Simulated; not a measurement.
The cost of calculations on Mg108HO107

The system is a supercell of composition Mg108HO107 with a charge of +1 per cell. A run at the HSE06 level (216 atoms, 1×1×1 shifted k mesh) needed 2.5 min, on one NVIDIA GB200 GPU and 8 threads of an Arm Neoverse V2. Every run below took under five minutes.

Cell: 216 atoms, edges of 12.643 Å, angles of 90°, 9.36 Å³ per atom. Single point with forces, populations and analysis of states, run with an electronic-structure code. Settings: plane waves to 420 eV with PAW; a 1×1×1 shifted k mesh; no spin polarisation; symmetry off. HSE06 took 2.5 min on one NVIDIA GB200 GPU and 8 threads of an Arm Neoverse V2. Result: gap 6.99 eV, largest force 0.084 eV/Å.

Starting cell: 216 atoms, edges of 12.643 Å, angles of 90°, 9.36 Å³ per atom. Its atoms' positions may differ from those above. Relaxation of the atoms, run with an electronic-structure code. Further output: populations. Settings: plane waves to 420 eV with PAW; a 1×1×1 shifted k mesh; no spin polarisation; symmetry off. PBEsol took 8.3 s on one NVIDIA GB200 GPU and 8 threads of an Arm Neoverse V2. Result: gap 5.15 eV.

The HSE06 run was launched with:
    dft run in.yaml --threads 8 --pin off --max-ram 118750MiB --runs-dir r --events-out ev --progress --plain --backend cuda --devices 0, --max-vram 170GiB

Times are wall-clock times, each measured once on a shared host, where other jobs can slow it. Other jobs may have used the GPU too. The times of the program are those of a development build of December 2026. Gaps lie between the cell's highest filled and lowest empty level on the k mesh. Results belong to these settings; their convergence is not shown here.
